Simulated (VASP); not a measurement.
# The cost of calculations on NbB35N36

The system is a slab of composition NbB35N36. A run at the HSE06 level (72 atoms, 1×1×1 k mesh) finished in 1.8 h in VASP, with 4 MPI ranks on an Intel Xeon Platinum 8375C (Ice Lake).

Cell: 72 atoms, edges of 15.022, 15.022 and 15.000 Å, angles of 90°, 90° and 120°. Single points with forces and stress, run with VASP 6.6.1. Settings: plane waves to 520 eV with PAW (B, N, Nb_sv); a 1×1×1 k mesh; no spin polarisation.

| Method | Gap (eV) | Largest force (eV/Å) | Wall time | Hardware | Notes |
| --- | --- | --- | --- | --- | --- |
| PBEsol | – | 0.080 | 34 min | 1 MPI rank, Intel Xeon | also fields on a grid |
| HSE06 | 1.06 | 0.854 | 1.8 h | 4 MPI ranks, Intel Xeon Platinum 8375C (Ice Lake) | PRECFOCK = Fast |

No ratio is drawn from the two times, since the runs differ in hardware and settings. The time of HSE06 includes a first step with PBE, which took 8.2 min.

Each step of the HSE06 run was launched with `mpirun -np 4 vasp_gam > vasp.out`.

Each time is the wall time of a single run on a shared host, where other jobs can slow it. Gaps lie between the cell's highest filled and lowest empty level on the k mesh. The results hold for the settings shown, and need not be converged.
